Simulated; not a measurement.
# What PBE and CCSD(T) cost for CH4FGaGe

CH4FGaGe has 8 atoms, and is taken here as neutral and with spin multiplicity 1. A run at the CCSD(T)/def2-TZVPP level (214 basis functions) took 2.6 min, on 4 threads of an Arm Neoverse V1.

Neighbour distances include: Ge–F 1.79 Å, Ge–C 1.91 Å, Ga–C 2.10 Å, Ge–H 1.54 Å. Single points, run with an electronic-structure code. Each one ran with 4 threads of an Arm Neoverse V1.

| Method | Basis | Energy (hartree) | Correlation energy (hartree) | HOMO–LUMO gap (eV) | Dipole (D) | Wall time | Notes |
| --- | --- | --- | --- | --- | --- | --- | --- |
| PBE-D4 | def2-TZVPP (214 functions) | −4141.54864 | – | 2.78 | 2.09 | 2.6 s | also forces |
| r²SCAN-D4 | def2-TZVPP (214 functions) | −4142.21431 | – | 3.14 | 2.21 | 5.5 s | also forces |
| B3LYP-D4 | def2-TZVPP (214 functions) | −4142.41646 | – | 4.07 | 2.18 | 4.9 s | also forces |
| PBE0-D4 | def2-TZVPP (214 functions) | −4141.64497 | – | 4.46 | – | 3.5 s |  |
| ωB97X-V | def2-TZVPP (214 functions) | −4141.88635 | – | 8.45 | – | 9.0 s |  |
| B2PLYP | def2-TZVPP (214 functions) | −4141.47851 | – | – | – | 6.0 s | 20 frozen orbitals |
| MP2 | def2-QZVPP (412 functions) | −4139.86374 | −1.43398 | – | – | 24 s | 20 frozen orbitals |
| CCSD(T) | def2-TZVPP (214 functions) | −4139.27755 | −0.93629 | – | – | 2.6 min | 20 frozen orbitals |

At the same numerical settings on the same kind of machine, r²SCAN-D4/def2-TZVPP took about 2.1 times as long as PBE-D4/def2-TZVPP, and B3LYP-D4/def2-TZVPP about 1.9 times. No ratio to PBE-D4/def2-TZVPP is drawn for the other higher levels, since the runs differ in settings.

The CCSD(T)/def2-TZVPP run was launched with `dft run in.yaml --threads 4 --pin off --events-out ev --progress --plain --max-ram 10444MiB`.

Times are wall-clock times, each measured once on a shared host, where other jobs can slow it. The times of the program are those of a development build of December 2026. Unless noted, its times include a search for a lower state from other starts. The results hold for the settings shown, and need not be converged.
